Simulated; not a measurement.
# TiH4SO3 at 2 levels of theory: results, times and hardware

TiH4SO3 has 9 atoms, and is taken here with a charge of +1 and with spin multiplicity 2. A run at the PBE0/def2-TZVPD level (250 basis functions) needed 26 s, on 2 threads of an Arm Neoverse V1. Every run below took under a minute.

Neighbour distances: Ti–S 2.31 Å, Ti–O 1.78 to 1.79 Å, S–H 1.35 Å, O–H 0.96 Å. Single point, run with an electronic-structure code. Settings: cc-pVTZ-DK (248 functions); unrestricted. r²SCAN0-D4 took 24 s on 4 threads of an Arm Neoverse V1. Result: energy −1481.09738 hartree.

Another geometry was used too. Neighbour distances: Ti–S 2.32 Å, Ti–O 1.77 Å, S–H 1.35 Å, O–H 0.96 Å. Single point, run with an electronic-structure code. Settings: def2-TZVPD (250 functions); unrestricted. PBE0 took 26 s on 2 threads of an Arm Neoverse V1. Result: energy −1475.14677 hartree.

The PBE0/def2-TZVPD run was launched with `dft run input.yaml --threads 2 --pin off --max-ram 5220MiB --events-out events.jsonl --progress --plain --runs-dir runs`.

Times are wall-clock times, each measured once on a host shared with other jobs, which makes it rough. The program was a development build of December 2026, and later builds may differ in speed. Unless noted, its times include a search for a lower state from other starts. Results belong to these settings; their convergence is not shown here.
